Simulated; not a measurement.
# YC at 3 levels of theory: results, times and hardware

The system is a crystal of composition YC. A run at the r²SCAN level (2 atoms, 12×12×12 k mesh) needed 4.6 s, on 2 threads of an Arm Neoverse V2. Every run below took under ten seconds.

Cell: 2 atoms, space group F-43m, edges of 3.853 Å, angles of 60°, 20.23 Å³ per atom. Single points with forces, stress and populations, computed with an electronic-structure code. Settings: a 12×12×12 k mesh; no spin polarisation. Hardware for each run: 2 threads of an Arm Neoverse V2.
- LDA (plane waves to 420 eV with PAW): 1.9 s; no gap, pressure −5.0 GPa
- PBEsol (plane waves to 420 eV with PAW): 2.1 s; no gap, pressure −2.8 GPa
- r²SCAN (plane waves to 500 eV with PAW; also fields on a grid): 4.6 s; no gap, pressure −0.1 GPa

No ratio to LDA is drawn for r²SCAN, since the runs differ in settings.

The r²SCAN run was launched with `dft run input.yaml --threads 2 --pin off --max-ram 2662MiB --backend cpu --events-out ev --progress --plain --runs-dir out`.

Times are wall-clock times, each measured once on a host shared with other jobs, which makes it rough. The program was a development build of December 2026, and later builds may differ in speed. Results belong to these settings; their convergence is not shown here.
